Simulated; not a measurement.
# How long does MP2 take for Pb3H8O7?

Pb3H8O7 has 18 atoms, and is taken here as neutral and with spin multiplicity 1. A run at the MP2/def2-SVP level (216 basis functions) finished in 14 s, on 4 threads of an Arm Neoverse N1, building on an earlier run. Every run below took under five minutes.

Neighbour distances: Pb–Pb 3.53 Å, Pb–O 2.21 to 2.34 Å, O–H 0.97 to 1.08 Å. No bond of normal length joins Pb3H6O6 and H2O, which come within 1.42 Å. Single points, computed with an electronic-structure code. Settings: no search from other starts; core potential; started from an earlier run. Each one ran with 4 threads of an Arm Neoverse N1.
- BLYP-D4 (def2-TZVP, 415 functions): 16 s; energy −1110.42038 hartree, HOMO–LUMO gap 3.46 eV
- PBE-D4 (def2-TZVP, 415 functions): 15 s; energy −1110.08793 hartree, HOMO–LUMO gap 3.52 eV
- r²SCAN-D4 (def2-TZVP, 415 functions): 33 s; energy −1110.53622 hartree, HOMO–LUMO gap 4.06 eV
- PBE0-D4 (def2-TZVP, 415 functions; also forces): 65 s; energy −1109.94530 hartree, HOMO–LUMO gap 5.58 eV, dipole 2.58 D
- r²SCAN0-D4 (def2-TZVP, 415 functions): 53 s; energy −1110.24360 hartree, HOMO–LUMO gap 5.95 eV
- MP2 (def2-SVP, 216 functions; 19 frozen orbitals): 14 s; energy −1105.62322 hartree, correlation energy −1.70757 hartree

No ratio to PBE-D4/def2-TZVP is drawn for the higher levels, because of different settings or a start from an earlier run.

The MP2/def2-SVP run was launched with `dft run in.yaml --threads 4 --pin off --events-out ev --progress --plain --max-ram 6963MiB`.

Each time is the wall time of a single run on a shared host, where other jobs can slow it. The times of the program are those of a development build of December 2026. Results belong to these settings; their convergence is not shown here.
